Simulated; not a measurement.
The cost of calculations on CH3NSSn

CH3NSSn has 7 atoms, and is taken here with a charge of +1 and with spin multiplicity 2. A run at the PBE0-D4/def2-TZVP level (167 basis functions) took 12 s, on 4 threads of an Intel Xeon at 2.5 GHz, building on an earlier run.

Neighbour distances: Sn–N 2.03 Å, C–S 1.58 Å, C–N 1.19 Å, Sn–H 1.70 Å. Single points, run with an electronic-structure code. Settings: def2-TZVP (167 functions); unrestricted; no search from other starts; core potential; started from an earlier run. Hardware for each run: 4 threads of an Intel Xeon at 2.5 GHz.

Method     Energy (hartree)  Wall time
PBE-D4     −706.58204        11 s
r²SCAN-D4  −706.86470        25 s
PBE0-D4    −706.61719        12 s

No ratio to PBE-D4 is drawn for r²SCAN-D4 or PBE0-D4, because of a start from an earlier run.

The PBE0-D4 run was launched with:
    dft run in.yaml --threads 4 --pin off --events-out ev --progress --plain --max-ram 3916MiB

Each time is the wall time of a single run on a host shared with other jobs, which makes it rough. The program was a development build of December 2026, and later builds may differ in speed. The results hold for the settings shown, and need not be converged.
